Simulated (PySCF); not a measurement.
# C6H9F3S2 at 2 levels of theory: results, times and hardware

C6H9F3S2 (SMILES FC(F)(F)CC1CSCSC1) has 20 atoms, and is taken here as neutral and with spin multiplicity 1. An NMR calculation at the PBE0/6-31G* level (180 basis functions) finished in 35 s in PySCF, on 1 thread of an Arm Neoverse V1. Every run below took under five minutes.

Neighbour distances: C–S 1.81 to 1.82 Å, C–F 1.34 Å, C–C 1.52 to 1.54 Å, C–H 1.09 to 1.10 Å. NMR calculations, run with PySCF 2.14.0 (with in-house routines). Settings: density fitting. Hardware for each run: 1 thread of an Arm Neoverse V1.

| Method | Basis | Mean C shielding (ppm) | Mean H shielding (ppm) | HOMO–LUMO gap (eV) | Wall time |
| --- | --- | --- | --- | --- | --- |
| CAM-B3LYP | cc-pVDZ (207 functions) | 141.5 | 29.31 | 9.29 | 62 s |
| PBE0 | 6-31G* (180 functions) | 142.8 | 29.77 | 6.78 | 35 s |

No cost ratio is given, since the runs differ in settings.

Times are wall-clock times, each measured once on a shared host, where other jobs can slow it. Results belong to these settings; their convergence is not shown here.
